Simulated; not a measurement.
# CsAuCl4: results and run times by method

The system is a crystal of composition CsAuCl4. A relaxation of cell and atoms at the r²SCAN+rVV10 level (6 atoms, 6×6×6 k mesh) finished in 2.8 min, on 2 threads of an Intel Xeon Platinum 8488C (Sapphire Rapids). Every run below took under five minutes.

Starting cell: 6 atoms, space group R-3m, edges of 8.318 Å, angles of 35.6°, 29.02 Å³ per atom. Relaxation of cell and atoms, computed with an electronic-structure code. Settings: plane waves to 500 eV with PAW; a 6×6×6 k mesh; no spin polarisation. r²SCAN+rVV10 took 2.8 min on 2 threads of an Intel Xeon Platinum 8488C (Sapphire Rapids). Result: relaxed volume 29.27 Å³/atom, no gap.

Starting cell: 6 atoms, space group R-3m, edges of 8.836 Å, angles of 34.3°, 32.53 Å³ per atom. Relaxation of cell and atoms, computed with an electronic-structure code. Settings: plane waves to 420 eV with PAW; a 6×6×6 k mesh; no spin polarisation. PBEsol took 73 s on 2 threads of an Intel Xeon Platinum 8488C (Sapphire Rapids). Result: relaxed volume 29.02 Å³/atom, no gap.

The r²SCAN+rVV10 run was launched with `dft run input.yaml --threads 2 --pin off --max-ram 2211MiB --backend cpu --events-out ev --progress --plain --runs-dir out`.

Times are wall-clock times, each measured once on a shared host, where other jobs can slow it. The program was a development build of December 2026, and later builds may differ in speed. The results hold for the settings shown, and need not be converged.
